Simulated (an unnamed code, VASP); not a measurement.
# Timings for ZrTiS4: PBE and r²SCAN

The system is a crystal of composition ZrTiS4. A relaxation of cell and atoms at the r²SCAN+rVV10 level (6 atoms, 6×6×6 k mesh) needed 29 min in VASP, with 1 MPI rank on an Intel Xeon Platinum 8375C (Ice Lake).

Starting cell: 6 atoms, space group F-43m, edges of 5.117 Å, angles of 60°, 15.79 Å³ per atom. Relaxation of cell and atoms, run with VASP 6.6.1. Settings: plane waves to 550 eV with PAW (S, Ti_sv, Zr_sv); a 6×6×6 k mesh; no spin polarisation. r²SCAN+rVV10 took 29 min with 1 MPI rank on an Intel Xeon Platinum 8375C (Ice Lake). Result: relaxed volume 16.47 Å³/atom, no gap.

The time of r²SCAN+rVV10 includes a first relaxation with PBE, which took 5.3 min.

Starting cell: 6 atoms, space group F-43m, edges of 6.300 Å, angles of 60°, 29.46 Å³ per atom. Relaxation of cell and atoms, computed with the unnamed code. Further output: fields on a grid. Settings: plane waves to 420 eV with PAW; an 8×8×8 k mesh; no spin polarisation; PBE. Result: relaxed volume 29.71 Å³/atom, no gap.

Each step of the r²SCAN+rVV10 run was launched with `mpirun -np 1 vasp_std > vasp.out`.

Times are wall-clock times, each measured once on a shared host, where other jobs can slow it. The results hold for the settings shown, and need not be converged.
